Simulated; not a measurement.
# Timings for CH4AlNO: PBE, CCSD(T) and more

CH4AlNO (SMILES N=[CH][AlH][OH]) has 8 atoms, and is taken here as neutral and with spin multiplicity 1. A run at the CCSD(T)/def2-TZVPP level (191 basis functions) finished in 37 s, on 2 threads of an Arm Neoverse V2. Every run below took under five minutes.

Neighbour distances include: Al–O 1.70 Å, Al–C 1.97 Å, C–N 1.28 Å, Al–H 1.58 Å. Single points, computed with an electronic-structure code. Each one ran with 2 threads of an Arm Neoverse V2.

| Method | Basis | Energy (hartree) | Correlation energy (hartree) | HOMO–LUMO gap (eV) | Dipole (D) | Wall time | Notes |
| --- | --- | --- | --- | --- | --- | --- | --- |
| BLYP-D4 | def2-TZVPP (191 functions) | −412.99356 | – | 2.82 | – | 1.8 s |  |
| revPBE-D4 | def2-TZVPP (191 functions) | −412.92700 | – | 2.83 | – | 1.8 s |  |
| B97M-V | def2-TZVPP (191 functions) | −412.92977 | – | 3.35 | – | 7.5 s |  |
| r²SCAN-D4 | def2-TZVPP (191 functions) | −412.89911 | – | 3.22 | 2.84 | 3.5 s | also forces |
| CAM-B3LYP-D4 | def2-TZVPP (191 functions) | −412.96003 | – | 7.48 | – | 2.4 s |  |
| HSE06-D4 | def2-TZVPP (191 functions) | −412.69633 | – | 4.27 | – | 2.4 s |  |
| PBE0-D4 | def2-TZVPP (191 functions) | −412.71110 | – | 5.05 | – | 2.1 s |  |
| B2PLYP | def2-TZVPP (191 functions) | −412.77932 | – | – | – | 3.7 s | 8 frozen orbitals |
| MP2 | def2-QZVPP (361 functions) | −412.27790 | −0.73031 | – | – | 12 s | 8 frozen orbitals |
| RPA@PBE | def2-TZVPP (191 functions) | −412.58219 | −1.09614 | – | – | 5.5 s | 8 frozen orbitals |
| CCSD(T) | def2-TZVPP (191 functions) | −412.26480 | −0.73259 | – | – | 37 s | 8 frozen orbitals |

With matching settings and hardware, B2PLYP/def2-TZVPP took about 2.1 times as long as BLYP-D4/def2-TZVPP, RPA@PBE/def2-TZVPP about 3.1 times and CCSD(T)/def2-TZVPP about 21 times. No ratio to BLYP-D4/def2-TZVPP is drawn for r²SCAN-D4/def2-TZVPP or MP2/def2-QZVPP, since the runs differ in settings.

Neighbour distances at the start include: Al–O 1.64 Å, Al–C 2.03 Å, C–N 1.26 Å, Al–H 1.53 Å. Geometry optimisations, computed with an electronic-structure code. Settings: def2-SVP (80 functions).

| Method | Energy (hartree) | Dipole (D) | Wall time | Hardware |
| --- | --- | --- | --- | --- |
| PBE | −412.38678 | 2.77 | 59 s | 1 thread, Arm Neoverse V1 |
| r²SCAN-D4 | −412.60307 | 2.94 | 42 s | 2 threads, Arm Neoverse V1 |
| B3LYP | −412.74741 | 2.92 | 84 s | 1 thread, Arm Neoverse N1 |

No ratio to PBE is drawn for r²SCAN-D4 or B3LYP, since the runs differ in hardware or settings.

The CCSD(T)/def2-TZVPP run was launched with `dft run in.yaml --threads 2 --pin off --events-out ev --progress --plain --max-ram 4352MiB`.

Each time is the wall time of a single run on a host shared with other jobs, which makes it rough. The times of the program are those of a development build of December 2026. Unless noted, its times include a search for a lower state from other starts. Results belong to these settings; their convergence is not shown here.
